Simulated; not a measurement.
# Timings for C2H4BrCu: r²SCAN, CCSD(T) and more

C2H4BrCu has 8 atoms, and is taken here as neutral and with spin multiplicity 3, which need not be its ground state. A run at the CCSD(T)/def2-SVP level (111 basis functions) needed 6.0 min, on 2 threads of an AMD EPYC (Zen 3).

Neighbour distances: Cu–Br 2.24 Å, Cu–C 1.94 Å, C–C 1.47 Å, C–H 1.09 to 1.11 Å. Single points, run with an electronic-structure code. Settings: unrestricted. Hardware for each run: 2 threads of an AMD EPYC (Zen 3).

| Method | Basis | Energy (hartree) | Correlation energy (hartree) | Wall time | Notes |
| --- | --- | --- | --- | --- | --- |
| MP2 | def2-TZVPP (230 functions) | −4290.77428 | −1.34435 | 4.6 min | 16 frozen orbitals |
| CCSD(T) | def2-SVP (111 functions) | −4289.66748 | −0.87746 | 6.0 min | 16 frozen orbitals |

No cost ratio is given, since the runs differ in settings. The T1 diagnostic reaches 0.065, so coupled cluster is less dependable here than usual.

Another geometry was used too. Neighbour distances: Cu–Br 2.27 Å, Cu–C 2.00 Å, C–C 1.46 Å, C–H 1.07 to 1.11 Å. Single point, computed with an electronic-structure code. Settings: def2-SVP (111 functions); unrestricted; no search from other starts. r²SCAN-D4 took 11 s on 2 threads of an AMD EPYC (Zen 3). Result: energy −4292.56971 hartree.

The CCSD(T)/def2-SVP run was launched with `dft run input.yaml --threads 2 --pin off --max-ram 4350MiB --events-out events.jsonl --progress --plain --runs-dir runs`.

Each time is the wall time of a single run on a shared host, where other jobs can slow it. The times of the program are those of a development build of December 2026. Unless noted, its times include a search for a lower state from other starts. Results belong to these settings; their convergence is not shown here.
